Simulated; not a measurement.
# Si2ClF2: results and run times by method

Si2ClF2 has 5 atoms, and is taken here with a charge of +1 and with spin multiplicity 1. A run at the r²SCAN-D4/def2-SVP level (82 basis functions) took 5.4 s, on 1 thread of an AMD EPYC (Zen 3). Every run below took under ten seconds.

Neighbour distances: Si–Cl 1.93 Å, Si–F 1.64 Å. No bond of normal length joins SiCl and SiF2, which come within 2.61 Å. Single points, run with an electronic-structure code. Each run used 1 thread of an AMD EPYC (Zen 3).

| Method | Basis | Energy (hartree) | HOMO–LUMO gap (eV) | Wall time | Notes |
| --- | --- | --- | --- | --- | --- |
| r²SCAN-D4 | def2-SVP (82 functions) | −1238.01939 | 3.26 | 5.4 s | no search from other starts |
| HF | STO-3G (37 functions) | −1221.72227 | – | 0.79 s |  |

No cost ratio is given, since the runs differ in settings.

The r²SCAN-D4/def2-SVP run was launched with `dft run input.yaml --threads 1 --pin off --max-ram 2610MiB --events-out events.jsonl --progress --plain --runs-dir runs`.

Times are wall-clock times, each measured once on a host shared with other jobs, which makes it rough. The times of the program are those of a development build of December 2026. Unless noted, its times include a search for a lower state from other starts. The results hold for the settings shown, and need not be converged.
